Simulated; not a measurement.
# Y2Os3B5 at 2 levels of theory: results, times and hardware

The system is a crystal of composition Y2Os3B5. A run at the r²SCAN level (10 atoms, 6×6×6 k mesh) needed 2.2 min, on 1 thread of an Arm Neoverse V2, building on an earlier run. Every run below took under ten minutes.

Starting cell: 10 atoms, space group C2, edges of 4.108, 5.662 and 7.024 Å, angles of 78.3°, 107° and 111.3°, 14.47 Å³ per atom. Relaxation of the atoms, run with an electronic-structure code. Further output: DOS, populations and fields on a grid. Settings: plane waves to 420 eV with PAW; a 6×6×6 k mesh; no spin polarisation; started from an earlier run. PBE took 7.6 min on 2 threads of an Arm Neoverse N1. Result: no gap.

Another cell: 10 atoms, space group C2, edges of 3.938, 5.539 and 6.709 Å, angles of 77.7°, 107.1° and 110.8°, 12.98 Å³ per atom. Single point with forces, stress, bands on a path, DOS, populations and fields on a grid, computed with an electronic-structure code. Settings: plane waves to 500 eV with PAW; a 6×6×6 k mesh; no spin polarisation; started from an earlier run. r²SCAN took 2.2 min on 1 thread of an Arm Neoverse V2. Result: no gap, pressure 16.5 GPa, largest force 1.104 eV/Å.

The forces show that the atoms are well away from equilibrium.

The r²SCAN run was launched with `dft run input.yaml --threads 1 --pin off --max-ram 2560MiB --backend cpu --events-out ev --progress --plain --runs-dir out`.

Times are wall-clock times, each measured once on a shared host, where other jobs can slow it. The program was a development build of December 2026, and later builds may differ in speed. Results belong to these settings; their convergence is not shown here.
